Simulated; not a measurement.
# Timings for Hg2As3Br: PBEsol and r²SCAN

The system is a crystal of composition Hg2As3Br. A relaxation of cell and atoms at the r²SCAN+rVV10 level (6 atoms, 6×6×4 k mesh) needed 2.3 min, on 2 threads of an Intel Xeon at 2.7 GHz. Every run below took under five minutes.

Starting cell: 6 atoms, space group P-6m2, edges of 4.662, 4.662 and 7.070 Å, angles of 90°, 90° and 120°, 22.18 Å³ per atom. Relaxation of cell and atoms, run with an electronic-structure code. Further output: fields on a grid. Settings: plane waves to 500 eV with PAW; a 6×6×4 k mesh; no spin polarisation. r²SCAN+rVV10 took 2.3 min on 2 threads of an Intel Xeon at 2.7 GHz. Result: relaxed volume 22.80 Å³/atom, no gap.

Starting cell: 6 atoms, space group P-6m2, edges of 4.422, 4.422 and 9.287 Å, angles of 90°, 90° and 120°, 26.21 Å³ per atom. Relaxation of cell and atoms, run with an electronic-structure code. Settings: plane waves to 420 eV with PAW; a 6×6×2 k mesh; no spin polarisation. PBEsol took 71 s on 2 threads of an Intel Xeon at 2.7 GHz. Result: relaxed volume 22.18 Å³/atom, no gap.

The r²SCAN+rVV10 run was launched with `dft run input.yaml --threads 2 --pin off --max-ram 2211MiB --backend cpu --events-out ev --progress --plain --runs-dir out`.

Times are wall-clock times, each measured once on a shared host, where other jobs can slow it. The program was a development build of December 2026, and later builds may differ in speed. Results belong to these settings; their convergence is not shown here.
